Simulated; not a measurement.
# Li31GeF32: results and run times by method

The system is a supercell of composition Li31GeF32 with a charge of −1 per cell. A run at the HSE06 level (64 atoms, 1×1×1 shifted k mesh) finished in 98 s, on 7 threads of an Arm Neoverse V2. Every run below took under five minutes.

Cell: 64 atoms, edges of 8.015 Å, angles of 90°, 8.05 Å³ per atom. Single point with forces, populations and analysis of states, run with an electronic-structure code. Settings: plane waves to 420 eV with PAW; a 1×1×1 shifted k mesh; no spin polarisation; symmetry off. HSE06 took 98 s on 7 threads of an Arm Neoverse V2. Result: gap 2.71 eV, largest force 0.208 eV/Å.

Starting cell: 64 atoms, edges of 8.015 Å, angles of 90°, 8.05 Å³ per atom. Its atoms' positions may differ from those above. Relaxation of the atoms, computed with an electronic-structure code. Further output: populations. Settings: plane waves to 420 eV with PAW; a 1×1×1 shifted k mesh; no spin polarisation; symmetry off. PBEsol took 72 s on 7 threads of an Arm Neoverse V2. Result: gap 1.48 eV.

The HSE06 run was launched with `dft run in.yaml --threads 7 --pin off --max-ram 13300MiB --runs-dir r --events-out ev --progress --plain`.

Times are wall-clock times, each measured once on a host shared with other jobs, which makes it rough. The times of the program are those of a development build of December 2026. Gaps lie between the cell's highest filled and lowest empty level on the k mesh. The 1×1×1 mesh is coarse, and a denser one would cost more. Results belong to these settings; their convergence is not shown here.
